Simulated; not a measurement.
# The cost of calculations on Ni3Zn

The system is a crystal of composition Ni3Zn. A relaxation of cell and atoms at the r²SCAN level (8 atoms, 8×8×8 k mesh) finished in 6.0 min, on 1 thread of an AMD EPYC 7B13 (Zen 3). Every run below took under ten minutes.

Starting cell: 8 atoms, space group Pm-3n, edges of 4.482 Å, angles of 90°, 11.25 Å³ per atom. Relaxations of cell and atoms, computed with an electronic-structure code.
- PBE (plane waves to 420 eV with PAW; 4×4×4 mesh; no spin polarisation): 26 s on 1 thread of an Arm Neoverse V1; relaxed volume 11.66 Å³/atom, no gap
- r²SCAN (plane waves to 500 eV with PAW; 8×8×8 mesh; spin-polarised; also populations and fields on a grid): 6.0 min on 1 thread of an AMD EPYC 7B13 (Zen 3); relaxed volume 11.24 Å³/atom, no gap, net moment 2.18 μB

No cost ratio is given, since the runs differ in hardware and settings.

The r²SCAN run was launched with `dft run input.yaml --threads 1 --pin off --max-ram 2560MiB --backend cpu --events-out ev --progress --plain --runs-dir out`.

Times are wall-clock times, each measured once on a shared host, where other jobs can slow it. The times of the program are those of a development build of December 2026. With spin, its times can include a search for a lower state. Some runs may not have reached the lowest state. Results belong to these settings; their convergence is not shown here.
